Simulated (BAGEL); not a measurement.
# CHN2S2 at 3 levels of theory: results, times and hardware

CHN2S2 (SMILES [cH+]1snns1) has 6 atoms, and is taken here with a charge of +1 and with spin multiplicity 1. A run at the B3LYP/def2-SVP level (83 basis functions) needed 7.2 s in BAGEL, on 1 thread of an Arm Neoverse V1. Every run below took under ten seconds.

Neighbour distances: N–S 1.63 Å, C–S 1.69 Å, N–N 1.23 Å, C–H 1.08 Å. Single points, computed with BAGEL 1.2.2. Settings: def2-SVP (83 functions); density fitting with qzvpp-jkfit. Each run used 1 thread of an Arm Neoverse V1.
- HF: 1.6 s; energy −941.64616 hartree, HOMO–LUMO gap 12.02 eV
- B3LYP: 7.2 s; energy −943.87931 hartree, HOMO–LUMO gap 4.37 eV
- PBE0: 7.5 s; energy −943.40902 hartree, HOMO–LUMO gap 4.84 eV

No ratio to HF is drawn for B3LYP or PBE0, because of a very short run.

The B3LYP run was launched with `BAGEL_NUM_THREADS=1 BAGEL dft.json > dft.out`.

Times are wall-clock times, each measured once on a host shared with other jobs, which makes it rough. The results hold for the settings shown, and need not be converged.
